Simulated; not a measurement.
# C2H10SSi2 at 2 levels of theory: results, times and hardware

C2H10SSi2 (SMILES C[SiH]([SiH3])CS) has 15 atoms, and is taken here as neutral and with spin multiplicity 1. A run at the r²SCAN-D4/def2-SVP level (132 basis functions) took 1.6 s, on 2 threads of an Intel Xeon 6975P-C (Granite Rapids). Every run below took under ten seconds.

Neighbour distances include: Si–Si 2.32 Å, C–S 1.83 Å, Si–C 1.90 to 1.92 Å, S–H 1.33 Å. Single points, run with an electronic-structure code. Each run used 2 threads of an Intel Xeon 6975P-C (Granite Rapids).

| Method | Basis | Energy (hartree) | HOMO–LUMO gap (eV) | Wall time | Notes |
| --- | --- | --- | --- | --- | --- |
| r²SCAN-D4 | def2-SVP (132 functions) | −1058.91015 | 4.95 | 1.6 s | no search from other starts |
| HF | STO-3G (47 functions) | −1045.05335 | – | 0.20 s |  |

No ratio is drawn from the two times, since the runs differ in settings.

The r²SCAN-D4/def2-SVP run was launched with `dft run input.yaml --threads 2 --pin off --max-ram 5220MiB --events-out events.jsonl --progress --plain --runs-dir runs`.

Times are wall-clock times, each measured once on a host shared with other jobs, which makes it rough. The program was a development build of December 2026, and later builds may differ in speed. Unless noted, its times include a search for a lower state from other starts. The results hold for the settings shown, and need not be converged.
